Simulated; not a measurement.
# The cost of calculations on C5H3F3

C5H3F3 (SMILES C#CC=CC(F)(F)F) has 11 atoms, and is taken here as neutral and with spin multiplicity 3, which need not be its ground state. A run at the PBE0/def2-SVPD level (193 basis functions) needed 17 s, on 2 threads of an AMD EPYC 7R43 (Zen 3). Every run below took under a minute.

Neighbour distances: C–F 1.33 to 1.34 Å, C–C 1.21 to 1.49 Å, C–H 1.07 to 1.10 Å. Single point, computed with an electronic-structure code. Settings: def2-SVPD (193 functions); unrestricted. PBE0 took 17 s on 2 threads of an AMD EPYC 7R43 (Zen 3). Result: energy −490.80710 hartree.

Another geometry was used too. Neighbour distances: C–F 1.34 to 1.35 Å, C–C 1.20 to 1.49 Å, C–H 1.05 to 1.08 Å. Single point, run with an electronic-structure code. Settings: def2-SVP (127 functions); unrestricted; no search from other starts. r²SCAN-D4 took 8.4 s on 2 threads of an AMD EPYC 7R43 (Zen 3). Result: energy −491.05381 hartree.

The PBE0/def2-SVPD run was launched with `dft run input.yaml --threads 2 --pin off --max-ram 5220MiB --events-out events.jsonl --progress --plain --runs-dir runs`.

Each time is the wall time of a single run on a shared host, where other jobs can slow it. The times of the program are those of a development build of December 2026. Unless noted, its times include a search for a lower state from other starts. The results hold for the settings shown, and need not be converged.
